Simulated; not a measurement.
# C2HKS: results and run times by method

C2HKS has 5 atoms, and is taken here as neutral and with spin multiplicity 1. A run at the CCSD(T)/def2-TZVPP level (151 basis functions) finished in 15 s, on 1 thread of an Arm Neoverse V2. Every run below took under a minute.

Neighbour distances include: K–S 2.98 Å, K–C 2.71 to 2.95 Å, C–S 1.67 Å, C–C 1.24 Å. Single points, run with an electronic-structure code. Each one ran with 1 thread of an Arm Neoverse V2.

| Method | Basis | Energy (hartree) | Correlation energy (hartree) | HOMO–LUMO gap (eV) | Dipole (D) | Wall time | Notes |
| --- | --- | --- | --- | --- | --- | --- | --- |
| PBE0 | def2-TZVPD (165 functions) | −1074.55371 | – | 3.74 | 9.39 | 6.3 s | also forces |
| CCSD(T) | def2-TZVPP (151 functions) | −1073.73181 | −0.70430 | – | – | 15 s | 12 frozen orbitals |

No ratio is drawn from the two times, since the runs differ in settings.

The CCSD(T)/def2-TZVPP run was launched with `dft run input.yaml --threads 1 --pin off --max-ram 2610MiB --events-out events.jsonl --progress --plain --runs-dir runs`.

Each time is the wall time of a single run on a host shared with other jobs, which makes it rough. The times of the program are those of a development build of December 2026. Unless noted, its times include a search for a lower state from other starts. The results hold for the settings shown, and need not be converged.
